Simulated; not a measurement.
# AsNH at 10 levels of theory: results, times and hardware

AsNH has 3 atoms, and is taken here as neutral and with spin multiplicity 6, which need not be its ground state. A run at the CCSD(T)/def2-QZVPP level (176 basis functions) needed 2.1 min, on 1 thread of an Arm Neoverse V1.

Neighbour distances: As–N 1.95 Å, As–H 1.53 Å. Single points, run with an electronic-structure code. Settings: def2-QZVPP (176 functions). Hardware for each run: 1 thread of an Arm Neoverse V1.

| Method | Energy (hartree) | Correlation energy (hartree) | Wall time | Notes |
| --- | --- | --- | --- | --- |
| BLYP | −2290.99753 | – | 8.0 s | unrestricted |
| PBE | −2290.55942 | – | 8.5 s | unrestricted |
| B97M-V | −2290.53605 | – | 16 s | unrestricted |
| r²SCAN | −2290.92733 | – | 11 s | unrestricted |
| HF | −2289.06500 | – | 4.6 s | unrestricted |
| B3LYP | −2291.00105 | – | 6.5 s | unrestricted |
| PBE0 | −2290.62734 | – | 7.0 s | unrestricted |
| ωB97M-V | −2290.81205 | – | 20 s | unrestricted |
| B2PLYP | −2290.50678 | – | 12 s | 15 frozen orbitals; unrestricted |
| CCSD(T) | −2289.33706 | −0.28180 | 2.1 min | 15 frozen orbitals; restricted open-shell |

No ratio to PBE is drawn for the higher levels, because of different settings or searches for a lower state.

The CCSD(T) run was launched with `dft run in.yaml --threads 1 --pin off --events-out ev --progress --plain --max-ram 2393MiB`.

Each time is the wall time of a single run on a shared host, where other jobs can slow it. The program was a development build of December 2026, and later builds may differ in speed. Unless noted, its times include a search for a lower state from other starts. Results belong to these settings; their convergence is not shown here.
